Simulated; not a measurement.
# Al2H2S2F4: results and run times by method

Al2H2S2F4 has 10 atoms, and is taken here as neutral and with spin multiplicity 1. A run at the CCSD(T)/def2-SVP level (138 basis functions) finished in 49 s, on 2 threads of an Arm Neoverse V2.

Neighbour distances: Al–S 2.17 to 2.38 Å, Al–Al 2.94 Å, Al–F 1.65 to 1.83 Å, S–H 1.35 to 1.36 Å. Single points, computed with an electronic-structure code. Each one ran with 2 threads of an Arm Neoverse V2.

| Method | Basis | Energy (hartree) | Correlation energy (hartree) | HOMO–LUMO gap (eV) | Dipole (D) | Wall time | Notes |
| --- | --- | --- | --- | --- | --- | --- | --- |
| PBE0 | def2-SVPD (210 functions) | −1680.72374 | – | 6.98 | 1.56 | 14 s | also forces |
| MP2 | def2-TZVPP (320 functions) | −1680.03101 | −1.51010 | – | – | 20 s | 24 frozen orbitals |
| CCSD(T) | def2-SVP (138 functions) | −1678.75332 | −1.19199 | – | – | 49 s | 24 frozen orbitals |

No ratio to PBE0/def2-SVPD is drawn for MP2/def2-TZVPP or CCSD(T)/def2-SVP, since the runs differ in settings.

Another geometry was used too. Neighbour distances: Al–S 2.17 to 2.47 Å, Al–Al 2.87 Å, Al–F 1.63 to 1.83 Å, S–H 1.33 to 1.34 Å. Single point, run with an electronic-structure code. Settings: def2-SVP (138 functions); no search from other starts. r²SCAN-D4 took 4.8 s on 2 threads of an Arm Neoverse V2. Result: energy −1681.29601 hartree, HOMO–LUMO gap 6.05 eV.

The CCSD(T)/def2-SVP run was launched with `dft run input.yaml --threads 2 --pin off --max-ram 6090MiB --events-out events.jsonl --progress --plain --runs-dir runs`.

Each time is the wall time of a single run on a host shared with other jobs, which makes it rough. The program was a development build of December 2026, and later builds may differ in speed. Unless noted, its times include a search for a lower state from other starts. Results belong to these settings; their convergence is not shown here.
